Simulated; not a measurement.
# The cost of calculations on C2H3F2NO2

C2H3F2NO2 (SMILES NC(F)(F)OC=O) has 10 atoms, and is taken here as neutral and with spin multiplicity 1. A geometry optimisation at the r²SCAN-D4/def2-SVP level (113 basis functions) took 2.2 min, on 1 thread of an Intel Xeon at 2.5 GHz (Skylake/Cascade Lake).

Neighbour distances at the start include: C–F 1.35 to 1.38 Å, C–O 1.20 to 1.41 Å, C–N 1.40 Å, N–H 1.02 to 1.03 Å. Geometry optimisations, run with an electronic-structure code. Settings: def2-SVP (113 functions). Each run used 1 thread of an Intel Xeon at 2.5 GHz (Skylake/Cascade Lake).

| Method | Energy (hartree) | Dipole (D) | Wall time |
| --- | --- | --- | --- |
| PBE-D4 | −482.06800 | 3.24 | 83 s |
| r²SCAN-D4 | −482.32556 | 3.30 | 2.2 min |

No ratio is drawn from the two times, because of possibly different numbers of steps.

The r²SCAN-D4 run was launched with `dft run input.yaml --threads 1 --pin off --max-ram 2560MiB --backend cpu --events-out ev --progress --plain --runs-dir out`.

Each time is the wall time of a single run on a host shared with other jobs, which makes it rough. The times of the program are those of a development build of December 2026. Unless noted, its times include a search for a lower state from other starts. The results hold for the settings shown, and need not be converged.
